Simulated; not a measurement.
CH8GeSSi: results and run times by method

CH8GeSSi (SMILES SC[SiH2][GeH3]) has 12 atoms, and is taken here as neutral and with spin multiplicity 1. A run at the CCSD(T)/def2-TZVPP level (275 basis functions) finished in 4.3 min, on 4 threads of an Arm Neoverse V2. Every run below took under five minutes.

Neighbour distances include: Ge–Si 2.38 Å, C–S 1.81 Å, Si–C 1.88 Å, Ge–H 1.54 Å. Single points, run with an electronic-structure code. Each run used 4 threads of an Arm Neoverse V2.

Method      Basis                       Energy (hartree)  Correlation energy (hartree)  HOMO–LUMO gap (eV)  Dipole (D)  Wall time  Notes
BLYP-D4     def2-TZVPP (275 functions)  −2807.67041       –                             4.55                –           2.6 s
revPBE-D4   def2-TZVPP (275 functions)  −2807.36010       –                             4.61                –           2.4 s
B97M-V      def2-TZVPP (275 functions)  −2807.07952       –                             5.04                –           12 s
r²SCAN-D4   def2-TZVPP (275 functions)  −2807.55074       –                             5.08                1.13        7.0 s      also forces
HSE06-D4    def2-TZVPP (275 functions)  −2807.05418       –                             5.85                –           4.9 s
PBE0-D4     def2-TZVPP (275 functions)  −2807.07158       –                             6.62                –           4.6 s
r²SCAN0-D4  def2-TZVPP (275 functions)  −2807.52261       –                             6.94                –           7.5 s
B2PLYP      def2-TZVPP (275 functions)  −2806.97407       –                             –                   –           8.0 s      20 frozen orbitals
MP2         def2-QZVPP (526 functions)  −2805.50211       −1.04916                      –                   –           31 s       20 frozen orbitals
RPA@PBE     def2-TZVPP (275 functions)  −2805.62020       −1.30079                      –                   –           6.0 s      20 frozen orbitals
CCSD(T)     def2-TZVPP (275 functions)  −2805.22961       −0.84112                      –                   –           4.3 min    20 frozen orbitals

On like hardware and at like settings, B2PLYP/def2-TZVPP took about 3.1 times as long as BLYP-D4/def2-TZVPP, RPA@PBE/def2-TZVPP about 2.3 times and CCSD(T)/def2-TZVPP about 100 times. No ratio to BLYP-D4/def2-TZVPP is drawn for r²SCAN-D4/def2-TZVPP or MP2/def2-QZVPP, since the runs differ in settings.

The CCSD(T)/def2-TZVPP run was launched with:
    dft run in.yaml --threads 4 --pin off --events-out ev --progress --plain --max-ram 10444MiB

Times are wall-clock times, each measured once on a shared host, where other jobs can slow it. The program was a development build of December 2026, and later builds may differ in speed. Unless noted, its times include a search for a lower state from other starts. Results belong to these settings; their convergence is not shown here.
